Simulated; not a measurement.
# How long does BHLYP take for C2H7AlOSi?

C2H7AlOSi (SMILES [AlH2][C]1([SiH3])CO1) has 12 atoms, and is taken here as neutral and with spin multiplicity 1. A geometry optimisation at the BHLYP/def2-SVP level (113 basis functions) finished in 37 s, on 2 threads of an Intel Xeon 6975P-C (Granite Rapids).

Neighbour distances at the start include: Si–C 1.90 Å, Al–C 2.01 Å, C–O 1.39 to 1.42 Å, C–C 1.51 Å. Geometry optimisations, computed with an electronic-structure code.
- BHLYP (def2-SVP, 113 functions): 37 s on 2 threads of an Intel Xeon 6975P-C (Granite Rapids); energy −687.12226 hartree, dipole 2.06 D
- PBE0 (STO-3G, 40 functions): 39 s on 1 thread of an Arm Neoverse V2; energy −678.87278 hartree, dipole 1.36 D

No ratio is drawn from the two times, since the runs differ in hardware and settings.

The BHLYP/def2-SVP run was launched with `dft run input.yaml --threads 2 --pin off --max-ram 3072MiB --backend cpu --events-out ev --progress --plain --runs-dir out`.

Times are wall-clock times, each measured once on a shared host, where other jobs can slow it. The times of the program are those of a development build of December 2026. Unless noted, its times include a search for a lower state from other starts. The results hold for the settings shown, and need not be converged.
